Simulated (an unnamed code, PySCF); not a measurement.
# C3H7FSi2: results and run times by method

C3H7FSi2 (SMILES F[SiH2]C#CC[SiH3]) has 13 atoms, and is taken here as neutral and with spin multiplicity 1.

Neighbour distances include: Si–F 1.61 Å, Si–C 1.84 to 1.92 Å, C–C 1.21 to 1.44 Å, Si–H 1.46 to 1.47 Å. Single points, run with the unnamed code. Hardware for each run: 2 threads of an Intel Xeon at 2.7 GHz.

| Method | Basis | Energy (hartree) | Wall time | Notes |
| --- | --- | --- | --- | --- |
| r²SCAN-D4 | def2-SVP (127 functions) | −796.83693 | 2.7 s | no search from other starts |
| HF | STO-3G (45 functions) | −785.50632 | 0.35 s |  |

Neighbour distances include: Si–F 1.61 Å, Si–C 1.84 to 1.92 Å, C–C 1.21 to 1.44 Å, Si–H 1.46 to 1.47 Å. NMR calculation with field gradients, computed with PySCF 2.14.0 (with in-house routines). Settings: pcSseg-1 (151 functions); density fitting; PBE0. Result: mean C shielding 120.0 ppm, mean H shielding 27.96 ppm, HOMO–LUMO gap 7.22 eV.

The r²SCAN-D4/def2-SVP run was launched with `dft run input.yaml --threads 2 --pin off --max-ram 4350MiB --events-out events.jsonl --progress --plain --runs-dir runs`.

Times are wall-clock times, each measured once on a shared host, where other jobs can slow it. The unnamed code was a development build of December 2026, and later builds may differ in speed. Unless noted, its times include a search for a lower state from other starts. The results hold for the settings shown, and need not be converged.
